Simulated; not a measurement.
# Timings for Si12N16H: PBE, HSE06 and more

The system is a supercell of composition Si12N16H with a charge of +1 per cell. A run at the HSE06 level (29 atoms, 1×1×1 shifted k mesh) finished in 12 s, on one NVIDIA H100 GPU and 2 threads of an AMD EPYC 7R13 (Zen 3), building on an earlier run.

Cell: 29 atoms, edges of 7.663, 7.663 and 5.852 Å, angles of 90°, 90° and 120°, 10.26 Å³ per atom. Single points with forces, computed with an electronic-structure code. Settings: a 1×1×1 shifted k mesh; no spin polarisation. Each run used one NVIDIA H100 GPU and 2 threads of an AMD EPYC 7R13 (Zen 3).

| Method | Basis | Gap (eV) | Largest force (eV/Å) | Wall time | Notes |
| --- | --- | --- | --- | --- | --- |
| PBE | PAW (an earlier set), 550 eV | 5.25 | 0.025 | 7.7 s |  |
| r²SCAN | PAW (an earlier set), 500 eV | 5.87 | 0.293 | 4.5 s |  |
| HSE06 | PAW (an earlier set), 420 eV | 6.77 | 0.367 | 12 s | started from an earlier run; also populations and analysis of states |

No ratio to PBE is drawn for r²SCAN or HSE06, since the runs differ in settings.

Each time is the wall time of a single run on a shared host, where other jobs can slow it. Other jobs may have used the GPU too. The times of the program are those of a development build of December 2026. Gaps lie between the cell's highest filled and lowest empty level on the k mesh. The 1×1×1 mesh is coarse, and a denser one would cost more. The results hold for the settings shown, and need not be converged.
